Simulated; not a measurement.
What BLYP and CCSD(T) cost for Ge2H5OF

Ge2H5OF (SMILES [F][GeH2][O][GeH3]) has 9 atoms, and is taken here as neutral and with spin multiplicity 1. A run at the CCSD(T)/def2-TZVPP level (228 basis functions) took 1.8 min, on 4 threads of an Intel Xeon Platinum 8375C (Ice Lake).

Neighbour distances: Ge–F 1.73 Å, Ge–O 1.75 to 1.78 Å, Ge–H 1.53 to 1.54 Å. Single points, run with an electronic-structure code. Each one ran with 4 threads of an Intel Xeon Platinum 8375C (Ice Lake).

Method        Basis                       Energy (hartree)  Correlation energy (hartree)  HOMO–LUMO gap (eV)  Dipole (D)  Wall time  Notes
BLYP-D4       def2-TZVPP (228 functions)  −4332.32133       –                             5.91                –           1.4 s
revPBE-D4     def2-TZVPP (228 functions)  −4331.85496       –                             6.01                –           1.4 s
B97M-V        def2-TZVPP (228 functions)  −4331.39790       –                             6.59                –           5.5 s
r²SCAN-D4     def2-TZVPP (228 functions)  −4332.13245       –                             6.59                2.89        3.1 s      also forces
CAM-B3LYP-D4  def2-TZVPP (228 functions)  −4332.43070       –                             10.69               –           2.6 s
HSE06-D4      def2-TZVPP (228 functions)  −4331.51891       –                             7.52                –           2.6 s
PBE0-D4       def2-TZVPP (228 functions)  −4331.52595       –                             8.30                –           2.1 s
B2PLYP        def2-TZVPP (228 functions)  −4331.38954       –                             –                   –           3.9 s      20 frozen orbitals
MP2           def2-QZVPP (442 functions)  −4329.77471       −1.57373                      –                   –           16 s       20 frozen orbitals
RPA@PBE       def2-TZVPP (228 functions)  −4329.58298       −1.56657                      –                   –           3.3 s      20 frozen orbitals
CCSD(T)       def2-TZVPP (228 functions)  −4329.16040       −1.05361                      –                   –           1.8 min    20 frozen orbitals

At the same numerical settings on the same kind of machine, B2PLYP/def2-TZVPP took about 2.9 times as long as BLYP-D4/def2-TZVPP, RPA@PBE/def2-TZVPP about 2.4 times and CCSD(T)/def2-TZVPP about 81 times. No ratio to BLYP-D4/def2-TZVPP is drawn for r²SCAN-D4/def2-TZVPP or MP2/def2-QZVPP, since the runs differ in settings.

The CCSD(T)/def2-TZVPP run was launched with:
    dft run in.yaml --threads 4 --pin off --events-out ev --progress --plain --max-ram 10444MiB

Times are wall-clock times, each measured once on a shared host, where other jobs can slow it. The times of the program are those of a development build of December 2026. Unless noted, its times include a search for a lower state from other starts. The results hold for the settings shown, and need not be converged.
